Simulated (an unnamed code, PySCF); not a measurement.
What PBE and CCSD(T) cost for CH3BiF2

CH3BiF2 (SMILES [CH3][Bi]([F])[F]) has 7 atoms, and is taken here as neutral and with spin multiplicity 1. A run at the CCSD(T)/def2-SVP level (83 basis functions) finished in 26 s in the unnamed code, on 1 thread of an Arm Neoverse V2.

Neighbour distances: Bi–F 2.01 Å, C–Bi 2.22 Å, C–H 1.09 Å. Single points, computed with the unnamed code. Settings: def2-SVP (83 functions); core potential. Each run used 1 thread of an Arm Neoverse V2.

Method    Energy (hartree)  Correlation energy (hartree)  HOMO–LUMO gap (eV)  Wall time  Notes
PBE       −453.85459        –                             4.63                5.4 s
revPBE    −454.06882        –                             4.68                5.4 s
r²SCAN    −454.06222        –                             5.19                12 s
HF        −451.86814        –                             12.39               2.4 s
B3LYP     −454.14256        –                             6.18                6.6 s
HSE06     −453.81834        –                             5.91                7.2 s
PBE0      −453.82966        –                             6.68                6.3 s
PBE-QIDH  −453.40100        –                             –                   9.6 s      7 frozen orbitals
MP2       −452.50644        −0.63830                      –                   2.9 s      7 frozen orbitals
RPA@PBE   −452.79514        −0.98281                      –                   12 s       7 frozen orbitals
CCSD(T)   −452.54462        −0.67649                      –                   26 s       7 frozen orbitals

At the same numerical settings on the same kind of machine, PBE0 took about 1.2 times as long as PBE, PBE-QIDH about 1.8 times and MP2 about 0.53 times. A ratio under one can come from fewer iterations or a quieter host. No ratio to PBE is drawn for RPA@PBE or CCSD(T), because of different settings or searches for a lower state. MP2 gives 94 % of the correlation energy of CCSD(T).

The geometry is the same as above. Single points, run with PySCF 2.14.0. Settings: core potential. Each run used 1 thread of an Intel Xeon at 2.5 GHz (Skylake/Cascade Lake).

Method     Basis                      Energy (hartree)  Correlation energy (hartree)  HOMO–LUMO gap (eV)  Dipole (D)  Notes
PBE        def2-TZVP (161 functions)  −454.18488        –                             4.58                4.13        also forces
HF         def2-SVP (83 functions)    −451.86814        –                             12.39               5.09        also forces
CAM-B3LYP  def2-TZVP (161 functions)  −454.30218        –                             8.70                4.54        also forces
B2PLYP     def2-SVPD (122 functions)  −453.59921        –                             –                   –           7 frozen orbitals
MP2        def2-SVP (83 functions)    −452.50644        −0.63830                      –                   –           7 frozen orbitals; also forces

The CCSD(T)/def2-SVP run was launched with:
    dft run in.yaml --threads 1 --pin off --max-ram 2610MiB --events-out events.jsonl --progress --plain --runs-dir runs

Times are wall-clock times, each measured once on a host shared with other jobs, which makes it rough. The unnamed code was a development build of December 2026, and later builds may differ in speed. Unless noted, its times include a search for a lower state from other starts. The results hold for the settings shown, and need not be converged.
